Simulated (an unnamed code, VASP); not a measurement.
# What r²SCAN cost for BiSb

The system is a crystal of composition BiSb. A relaxation of cell and atoms at the r²SCAN+rVV10 level (4 atoms, 6×6×4 k mesh) needed 52 min in VASP, with 1 MPI rank on an Intel Xeon.

Starting cell: 4 atoms, space group P6_3mc, edges of 5.295, 5.295 and 6.572 Å, angles of 90°, 90° and 120°, 39.89 Å³ per atom. Relaxation of cell and atoms, run with VASP 6.6.1. Settings: plane waves to 550 eV with PAW (Bi_d, Sb); a 6×6×4 k mesh; no spin polarisation. r²SCAN+rVV10 took 52 min with 1 MPI rank on an Intel Xeon. Result: relaxed volume 40.91 Å³/atom, gap 0.16 eV.

The time of r²SCAN+rVV10 includes a first relaxation with PBE, which took 15 min.

Starting cell: 16 atoms, space group P1, edges of 10.466, 10.699 and 6.569 Å, angles of 90.8°, 89.2° and 120.8°, 39.47 Å³ per atom. Relaxation of cell and atoms, run with the unnamed code. Settings: plane waves to 420 eV with PAW; a 3×3×4 k mesh; no spin polarisation; PBEsol. Result: relaxed volume 32.40 Å³/atom, gap 0.07 eV.

Each step of the r²SCAN+rVV10 run was launched with `mpirun -np 1 vasp_std > vasp.out`.

Each time is the wall time of a single run on a shared host, where other jobs can slow it. The unnamed code was a development build of December 2026. Gaps are read on the k mesh, which can miss the band edges. The results hold for the settings shown, and need not be converged.
